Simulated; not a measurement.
# How long does HSE06 take for MgCdO2?

The system is a periodic cell of composition MgCdO2. A run at the HSE06 level (64 atoms, 1×1×1 k mesh) took 4.2 min, on 7 threads of an Arm Neoverse V2. Every run below took under five minutes.

Cell: 64 atoms, space group P1, edges of 8.978 Å, angles of 90°, 11.31 Å³ per atom. Single point with forces, populations and analysis of states, run with an electronic-structure code. Settings: plane waves to 420 eV with PAW; a 1×1×1 k mesh; no spin polarisation. HSE06 took 4.2 min on 7 threads of an Arm Neoverse V2. Result: gap 1.95 eV, largest force 0.175 eV/Å.

Starting cell: 64 atoms, space group P1, edges of 8.905 Å, angles of 90°, 11.03 Å³ per atom. Relaxation of the atoms and part of the cell, run with an electronic-structure code. Further output: populations. Settings: plane waves to 420 eV with PAW; a 1×1×1 shifted k mesh; no spin polarisation; symmetry off. PBEsol took 79 s on 7 threads of an Arm Neoverse V2. Result: relaxed volume 11.31 Å³/atom, gap 1.87 eV.

Times are wall-clock times, each measured once on a shared host, where other jobs can slow it. The times of the program are those of a development build of December 2026. Gaps are read on the k mesh, which can miss the band edges. The 1×1×1 mesh is coarse, and a denser one would cost more. The results hold for the settings shown, and need not be converged.
